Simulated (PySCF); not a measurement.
# How long does PBE0 take for C5H6F2O?

C5H6F2O (SMILES C=C1CC1OC(F)F) has 14 atoms, and is taken here as neutral and with spin multiplicity 1. An NMR calculation at the PBE0/pcSseg-1 level (166 basis functions) finished in 30 s in PySCF, on 1 thread of an Arm Neoverse N1. Every run below took under a minute.

Neighbour distances: C–F 1.34 to 1.36 Å, C–O 1.34 to 1.42 Å, C–C 1.31 to 1.51 Å, C–H 1.08 to 1.11 Å. NMR calculations with field gradients, computed with PySCF 2.14.0 (with in-house routines). Settings: density fitting.

| Method | Basis | Mean C shielding (ppm) | Mean H shielding (ppm) | HOMO–LUMO gap (eV) | Wall time | Hardware | Notes |
| --- | --- | --- | --- | --- | --- | --- | --- |
| PW91 | STO-3G (46 functions) | 159.3 | 29.58 | 4.68 | 8.3 s | 1 thread, Arm Neoverse V1 | also a triplet excitation |
| PBE0 | pcSseg-1 (166 functions) | 97.1 | 27.40 | 7.54 | 30 s | 1 thread, Arm Neoverse N1 |  |

No cost ratio is given, since the runs differ in hardware and settings.

Times are wall-clock times, each measured once on a shared host, where other jobs can slow it. The results hold for the settings shown, and need not be converged.
